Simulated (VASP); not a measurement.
# How long does r²SCAN take for Ag2Br3?

The system is a crystal of composition Ag2Br3. A run at the r²SCAN level (10 atoms, 6×6×6 k mesh) took 38 min in VASP, with 1 MPI rank on an AMD EPYC (Zen 5).

Cell: 10 atoms, space group R-3c, edges of 7.495 Å, angles of 55.2°, 26.41 Å³ per atom. Single points with forces, stress and fields on a grid, run with VASP 6.6.1. Settings: no spin polarisation.

| Method | Basis | k mesh | Gap (eV) | Pressure (GPa) | Largest force (eV/Å) | Wall time | Hardware |
| --- | --- | --- | --- | --- | --- | --- | --- |
| PBE | PAW (Ag, Br), 520 eV | 3×3×3 | none | 1.2 | 0.010 | 2.9 min | 1 MPI rank, Intel Xeon Platinum 8488C (Sapphire Rapids) |
| r²SCAN | PAW (Ag, Br), 550 eV | 6×6×6 | none | 0.0 | 0.009 | 38 min | 1 MPI rank, AMD EPYC (Zen 5) |

No ratio is drawn from the two times, since the runs differ in hardware and settings. The time of r²SCAN includes a first step with PBE, which took 7.3 min.

Each step of the r²SCAN run was launched with `mpirun -np 1 vasp_std > vasp.out`.

Times are wall-clock times, each measured once on a shared host, where other jobs can slow it. Results belong to these settings; their convergence is not shown here.
